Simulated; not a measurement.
What PBE and CCSD(T) cost for SnCl2

SnCl2 has 3 atoms, and is taken here with a charge of +1 and with spin multiplicity 4, which need not be its ground state. A run at the CCSD(T)/def2-TZVPP level (134 basis functions) took 22 s, on 4 threads of an Arm Neoverse V1, building on an earlier run. Every run below took under a minute.

Neighbour distances: Sn–Cl 2.41 Å. Single points, run with an electronic-structure code. Settings: unrestricted; core potential; started from an earlier run. Each one ran with 4 threads of an Arm Neoverse V1.

Method     Basis                       Energy (hartree)  Correlation energy (hartree)  Wall time  Notes
LDA        def2-TZVP (124 functions)   −1131.02894       –                             0.95 s     no search from other starts
PBE-D4     def2-TZVP (124 functions)   −1133.97608       –                             1.7 s      no search from other starts
r²SCAN-D4  def2-TZVP (124 functions)   −1134.36522       –                             4.4 s      no search from other starts
HF         def2-TZVP (124 functions)   −1132.02828       –                             3.0 s      no search from other starts
HSE06-D4   def2-TZVP (124 functions)   −1134.02955       –                             2.7 s      no search from other starts
PBE0-D4    def2-TZVP (124 functions)   −1134.04535       –                             3.5 s
ωB97X-V    def2-TZVP (124 functions)   −1134.16371       –                             9.5 s      no search from other starts
B2PLYP     def2-TZVP (124 functions)   −1133.86503       –                             4.0 s      14 frozen orbitals; no search from other starts
MP2        def2-TZVP (124 functions)   −1132.63915       −0.61086                      2.3 s      14 frozen orbitals; no search from other starts
RPA@PBE    def2-TZVP (124 functions)   −1132.96196       −0.99424                      2.8 s      14 frozen orbitals; no search from other starts
CCSD(T)    def2-TZVPP (134 functions)  −1132.70841       −0.67997                      22 s       14 frozen orbitals; no search from other starts

No ratio to PBE-D4/def2-TZVP is drawn for the higher levels, because of different settings or a start from an earlier run.

The CCSD(T)/def2-TZVPP run was launched with:
    dft run in.yaml --threads 4 --pin off --events-out ev --progress --plain --max-ram 3916MiB

Times are wall-clock times, each measured once on a host shared with other jobs, which makes it rough. The times of the program are those of a development build of December 2026. Unless noted, its times include a search for a lower state from other starts. Results belong to these settings; their convergence is not shown here.
